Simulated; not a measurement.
CH2ISi2: results and run times by method

CH2ISi2 (SMILES [Si]#C[SiH2]I) has 6 atoms, and is taken here as neutral and with spin multiplicity 2. A run at the r²SCAN-D4/def2-SVP level (86 basis functions) needed 4.5 s, on 2 threads of an Arm Neoverse V1. Every run below took under ten seconds.

Neighbour distances: Si–I 2.53 Å, Si–C 1.74 to 1.83 Å, Si–H 1.46 Å. Single points, run with an electronic-structure code. Settings: unrestricted. Hardware for each run: 2 threads of an Arm Neoverse V1.

Method     Basis                    Energy (hartree)  Wall time  Notes
r²SCAN-D4  def2-SVP (86 functions)  −915.72610        4.5 s      no search from other starts; core potential
HF         STO-3G (52 functions)    −7460.37733       4.2 s

No cost ratio is given, since the runs differ in settings. ⟨S²⟩ of the unrestricted determinant reaches 1.44, against 0.75 for a pure spin state.

The r²SCAN-D4/def2-SVP run was launched with:
    dft run input.yaml --threads 2 --pin off --max-ram 4350MiB --events-out events.jsonl --progress --plain --runs-dir runs

Each time is the wall time of a single run on a host shared with other jobs, which makes it rough. The times of the program are those of a development build of December 2026. Unless noted, its times include a search for a lower state from other starts. Results belong to these settings; their convergence is not shown here.
